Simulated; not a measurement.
# Timings for C2H6N2O: PBE, CCSD(T) and more

C2H6N2O (SMILES CNC(=N)O) has 11 atoms, and is taken here as neutral and with spin multiplicity 1. A run at the CCSD(T)/def2-TZVPP level (239 basis functions) needed 2.1 min, on 4 threads of an Arm Neoverse V2. Every run below took under five minutes.

Neighbour distances include: C–O 1.36 Å, C–N 1.27 to 1.44 Å, O–H 0.96 Å, N–H 1.00 to 1.01 Å. Single points, run with an electronic-structure code. Hardware for each run: 4 threads of an Arm Neoverse V2.

| Method | Basis | Energy (hartree) | Correlation energy (hartree) | HOMO–LUMO gap (eV) | Dipole (D) | Wall time | Notes |
| --- | --- | --- | --- | --- | --- | --- | --- |
| PBE-D4 | def2-TZVPP (239 functions) | −264.35847 | – | 5.25 | 1.68 | 1.9 s | also forces |
| r²SCAN-D4 | def2-TZVPP (239 functions) | −264.52014 | – | 6.25 | 1.72 | 3.7 s | also forces |
| B3LYP-D4 | def2-TZVPP (239 functions) | −264.67825 | – | 6.82 | 1.68 | 3.4 s | also forces |
| PBE0-D4 | def2-TZVPP (239 functions) | −264.36833 | – | 7.42 | – | 2.2 s |  |
| ωB97X-V | def2-TZVPP (239 functions) | −264.57834 | – | 11.70 | – | 5.5 s |  |
| B2PLYP | def2-TZVPP (239 functions) | −264.45661 | – | – | – | 4.4 s | 5 frozen orbitals |
| MP2 | def2-QZVPP (465 functions) | −264.16564 | −1.05265 | – | – | 19 s | 5 frozen orbitals |
| CCSD(T) | def2-TZVPP (239 functions) | −264.14942 | −1.04891 | – | – | 2.1 min | 5 frozen orbitals |

With matching settings and hardware, r²SCAN-D4/def2-TZVPP took about 1.9 times as long as PBE-D4/def2-TZVPP, and B3LYP-D4/def2-TZVPP about 1.7 times. No ratio to PBE-D4/def2-TZVPP is drawn for the other higher levels, since the runs differ in settings.

The CCSD(T)/def2-TZVPP run was launched with `dft run in.yaml --threads 4 --pin off --events-out ev --progress --plain --max-ram 10444MiB`.

Times are wall-clock times, each measured once on a shared host, where other jobs can slow it. The times of the program are those of a development build of December 2026. Unless noted, its times include a search for a lower state from other starts. Results belong to these settings; their convergence is not shown here.
